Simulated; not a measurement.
# The cost of calculations on CHBBrFO

CHBBrFO (SMILES FC1(Br)BO1) has 6 atoms, and is taken here as neutral and with spin multiplicity 1. A run at the CCSD(T)/def2-TZVPP level (186 basis functions) needed 2.3 min, on 2 threads of an Arm Neoverse V1. Every run below took under five minutes.

Neighbour distances include: C–Br 1.91 Å, C–F 1.34 Å, C–O 1.43 Å, B–O 1.35 Å. Single points, computed with an electronic-structure code. Hardware for each run: 2 threads of an Arm Neoverse V1.

| Method | Basis | Energy (hartree) | Correlation energy (hartree) | HOMO–LUMO gap (eV) | Dipole (D) | Wall time | Notes |
| --- | --- | --- | --- | --- | --- | --- | --- |
| BLYP-D4 | def2-TZVPP (186 functions) | −2812.85696 | – | 4.37 | – | 2.8 s |  |
| revPBE-D4 | def2-TZVPP (186 functions) | −2812.58068 | – | 4.40 | – | 2.4 s |  |
| B97M-V | def2-TZVPP (186 functions) | −2812.34876 | – | 5.02 | – | 13 s |  |
| r²SCAN-D4 | def2-TZVPP (186 functions) | −2812.73051 | – | 4.94 | 1.84 | 6.5 s | also forces |
| HSE06-D4 | def2-TZVPP (186 functions) | −2812.30392 | – | 5.90 | – | 4.4 s |  |
| PBE0-D4 | def2-TZVPP (186 functions) | −2812.31039 | – | 6.69 | – | 3.8 s |  |
| r²SCANh-D4 | def2-TZVPP (186 functions) | −2812.71528 | – | 5.79 | – | 6.5 s |  |
| B2PLYP | def2-TZVPP (186 functions) | −2812.31757 | – | – | – | 7.5 s | 13 frozen orbitals |
| MP2 | def2-QZVPP (347 functions) | −2811.36433 | −1.38328 | – | – | 23 s | 13 frozen orbitals |
| RPA@PBE | def2-TZVPP (186 functions) | −2811.38110 | −1.52400 | – | – | 6.5 s | 13 frozen orbitals |
| CCSD(T) | def2-TZVPP (186 functions) | −2810.97749 | −1.05643 | – | – | 2.3 min | 13 frozen orbitals |

At the same numerical settings on the same kind of machine, B2PLYP/def2-TZVPP took about 2.7 times as long as BLYP-D4/def2-TZVPP, RPA@PBE/def2-TZVPP about 2.3 times and CCSD(T)/def2-TZVPP about 49 times. No ratio to BLYP-D4/def2-TZVPP is drawn for r²SCAN-D4/def2-TZVPP or MP2/def2-QZVPP, since the runs differ in settings.

The CCSD(T)/def2-TZVPP run was launched with `dft run in.yaml --threads 2 --pin off --events-out ev --progress --plain --max-ram 4352MiB`.

Times are wall-clock times, each measured once on a shared host, where other jobs can slow it. The program was a development build of December 2026, and later builds may differ in speed. Unless noted, its times include a search for a lower state from other starts. Results belong to these settings; their convergence is not shown here.
